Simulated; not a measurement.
# C6H16O4Zr at 2 levels of theory: results, times and hardware

C6H16O4Zr has 27 atoms, and is taken here with a charge of −1 and with spin multiplicity 2. A run at the ωB97X-V/def2-TZVPD level (566 basis functions) finished in 23 s, on one NVIDIA H100 GPU and 11 threads of an AMD EPYC 7R13 (Zen 3). Every run below took under a minute.

Neighbour distances include: Zr–O 1.92 to 1.94 Å, C–O 1.39 Å, C–C 1.51 Å, O–H 0.95 Å. Single points, computed with an electronic-structure code. Settings: core potential. Each run used one NVIDIA H100 GPU and 11 threads of an AMD EPYC 7R13 (Zen 3).
- BLYP-D4 (def2-SVPD, 374 functions; restricted open-shell): 18 s; energy −585.89540 hartree
- ωB97X-V (def2-TZVPD, 566 functions; unrestricted; also forces): 23 s; energy −586.45981 hartree

No ratio is drawn from the two times, since the runs differ in settings.

The ωB97X-V/def2-TZVPD run was launched with `dft run in.yaml --threads 11 --pin off --events-out ev --progress --plain --max-ram 166912MiB --backend cuda --devices 0, --max-vram 75GiB`.

Each time is the wall time of a single run on a host shared with other jobs, which makes it rough. The times of the program are those of a development build of December 2026. Unless noted, its times include a search for a lower state from other starts. Results belong to these settings; their convergence is not shown here.
